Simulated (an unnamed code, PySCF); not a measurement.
# C5H9F at 6 levels of theory: results, times and hardware

C5H9F (SMILES C=CCCCF) has 15 atoms, and is taken here as neutral and with spin multiplicity 1. A run at the CCSD(T)/def2-SVP level (129 basis functions) finished in the unnamed code, on 2 threads of an Arm Neoverse V1.

Neighbour distances: C–F 1.38 Å, C–C 1.32 to 1.53 Å, C–H 1.08 to 1.10 Å. Single points with forces, computed with PySCF 2.14.0. Each run used 1 thread of an Intel Xeon at 2.7 GHz.

| Method | Basis | Energy (hartree) | Correlation energy (hartree) | HOMO–LUMO gap (eV) | Dipole (D) | Wall time | Notes |
| --- | --- | --- | --- | --- | --- | --- | --- |
| BP86 | def2-SVP (129 functions) | −295.52657 | – | 5.71 | 1.49 | 66 s |  |
| HF | def2-SVP (129 functions) | −293.76977 | – | 14.37 | 2.02 | 33 s |  |
| B3LYP | 6-31G* (108 functions) | −295.75732 | – | 7.56 | 1.58 | 78 s | Cartesian functions |
| PBE0 | def2-SVP (129 functions) | −295.20434 | – | 7.94 | 1.66 | 80 s |  |
| MP2 | pcseg-1 (129 functions) | −294.78563 | −0.87637 | – | – | 59 s | 6 frozen orbitals |

With matching settings and hardware, PBE0/def2-SVP took about 1.2 times as long as BP86/def2-SVP. No ratio to BP86/def2-SVP is drawn for B3LYP/6-31G* or MP2/pcseg-1, since the runs differ in settings.

Another geometry was used too. Neighbour distances: C–F 1.37 Å, C–C 1.33 to 1.53 Å, C–H 1.09 to 1.11 Å. Single points, computed with the unnamed code. Each one ran with 2 threads of an Arm Neoverse V1.

| Method | Basis | Energy (hartree) | Correlation energy (hartree) | Notes |
| --- | --- | --- | --- | --- |
| MP2 | def2-TZVPP (312 functions) | −295.20264 | −1.09254 | 6 frozen orbitals |
| CCSD(T) | def2-SVP (129 functions) | −294.74018 | −0.96890 | 6 frozen orbitals |

The CCSD(T)/def2-SVP run was launched with `dft run input.yaml --threads 2 --pin off --max-ram 5220MiB --events-out events.jsonl --progress --plain --runs-dir runs`.

Each time is the wall time of a single run on a shared host, where other jobs can slow it. The unnamed code was a development build of December 2026. Results belong to these settings; their convergence is not shown here.
